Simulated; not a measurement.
# What HF and r²SCAN cost for C4H10B2

C4H10B2 (SMILES BC(C)=C(B)C) has 16 atoms, and is taken here as neutral and with spin multiplicity 1. A run at the r²SCAN-D4/def2-SVP level (134 basis functions) took 1.3 s, on 4 threads of an Arm Neoverse V2. Every run below took under ten seconds.

Neighbour distances: C–C 1.36 to 1.51 Å, B–C 1.54 to 1.55 Å, C–H 1.09 Å, B–H 1.17 Å. Single points, computed with an electronic-structure code. Hardware for each run: 4 threads of an Arm Neoverse V2.
- r²SCAN-D4 (def2-SVP, 134 functions; no search from other starts): 1.3 s; energy −207.77620 hartree
- HF (STO-3G, 40 functions): 0.12 s; energy −204.13038 hartree

No cost ratio is given, since the runs differ in settings.

The r²SCAN-D4/def2-SVP run was launched with `dft run input.yaml --threads 4 --pin off --max-ram 7830MiB --events-out events.jsonl --progress --plain --runs-dir runs`.

Each time is the wall time of a single run on a host shared with other jobs, which makes it rough. The times of the program are those of a development build of December 2026. Unless noted, its times include a search for a lower state from other starts. Results belong to these settings; their convergence is not shown here.
